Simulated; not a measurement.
CdSi15C16H at 3 levels of theory: results, times and hardware

The system is a supercell of composition CdSi15C16H with a charge of −1 per cell. A run at the HSE06 level (33 atoms, 1×1×1 shifted k mesh) took 12 s, on 8 threads of an Arm Neoverse V2, building on an earlier run. Every run below took under a minute.

Cell: 33 atoms, edges of 6.188, 6.188 and 10.129 Å, angles of 90°, 90° and 120°, 10.18 Å³ per atom. Single points with forces, run with an electronic-structure code. Settings: a 1×1×1 shifted k mesh; no spin polarisation. Each one ran with 8 threads of an Arm Neoverse V2.

Method  Basis                         Gap (eV)  Largest force (eV/Å)  Wall time  Notes
PBE     PAW (an earlier set), 550 eV  3.03      0.013                 2.1 s
r²SCAN  PAW (an earlier set), 500 eV  3.40      0.362                 2.9 s
HSE06   PAW (an earlier set), 420 eV  –         0.206                 12 s       started from an earlier run; also populations and analysis of states

No ratio to PBE is drawn for r²SCAN or HSE06, since the runs differ in settings. At one k point in this cell, the results of HSE06 may be off.

The HSE06 run was launched with:
    dft run input.yaml --threads 8 --pin off --max-ram 19783MiB --backend cpu --events-out ev --progress --plain --runs-dir out

Each time is the wall time of a single run on a shared host, where other jobs can slow it. The program was a development build of December 2026, and later builds may differ in speed. Gaps lie between the cell's highest filled and lowest empty level on the k mesh. The 1×1×1 mesh is coarse, and a denser one would cost more. Results belong to these settings; their convergence is not shown here.
